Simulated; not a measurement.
# The cost of calculations on B24O35

The system is a supercell of composition B24O35 with a charge of +1 per cell. A run at the HSE06 level (59 atoms, 1×1×1 shifted k mesh) finished in 88 s, on 8 threads of an Intel Xeon Platinum 8488C (Sapphire Rapids), building on an earlier run.

Cell: 59 atoms, edges of 11.257, 11.257 and 9.429 Å, angles of 131.3°, 131.3° and 84°, 9.29 Å³ per atom. Single points with forces, computed with an electronic-structure code. Settings: spin-polarised; total moment held.

| Method | Basis | k mesh | Gap (eV) | Largest force (eV/Å) | Net moment (μB) | Wall time | Hardware | Notes |
| --- | --- | --- | --- | --- | --- | --- | --- | --- |
| PBEsol | PAW (an earlier set), 420 eV | 2×2×2 shifted | 1.86 | 0.058 | 1.00 | 17 s | 1 × NVIDIA H100 + 2 threads, AMD EPYC 7R13 (Zen 3) | started from an earlier run; also populations, field gradients and analysis of states |
| r²SCAN | PAW (an earlier set), 500 eV | 1×1×1 shifted | 2.86 | 0.361 | 1.00 | 4.6 s | 1 × NVIDIA H100 + 2 threads, AMD EPYC 7R13 (Zen 3) |  |
| HSE06 | PAW (an earlier set), 420 eV | 1×1×1 shifted | 3.54 | 0.444 | 1.00 | 88 s | 8 threads, Intel Xeon Platinum 8488C (Sapphire Rapids) | started from an earlier run; also populations, field gradients and analysis of states |
| HSE06 | PAW (an earlier set), 420 eV | 1×1×1 shifted | 3.54 | 0.444 | 1.00 | 37 s | 1 × NVIDIA H100 + 2 threads, AMD EPYC 7R13 (Zen 3) | started from an earlier run; also populations, field gradients and analysis of states |

No ratio to PBEsol is drawn for r²SCAN, HSE06 (CPU) or HSE06 (GPU), since the runs differ in hardware or settings.

The HSE06 (CPU) run was launched with `dft run input.yaml --threads 8 --pin off --max-ram 19783MiB --backend cpu --events-out ev --progress --plain --runs-dir out`.

Times are wall-clock times, each measured once on a host shared with other jobs, which makes it rough. Other jobs may have used the GPU too. The program was a development build of December 2026, and later builds may differ in speed. With spin, its times can include a search for a lower state. Gaps lie between the cell's highest filled and lowest empty level on the k mesh. The 1×1×1 and 2×2×2 meshes are coarse, and a denser one would cost more. Results belong to these settings; their convergence is not shown here.
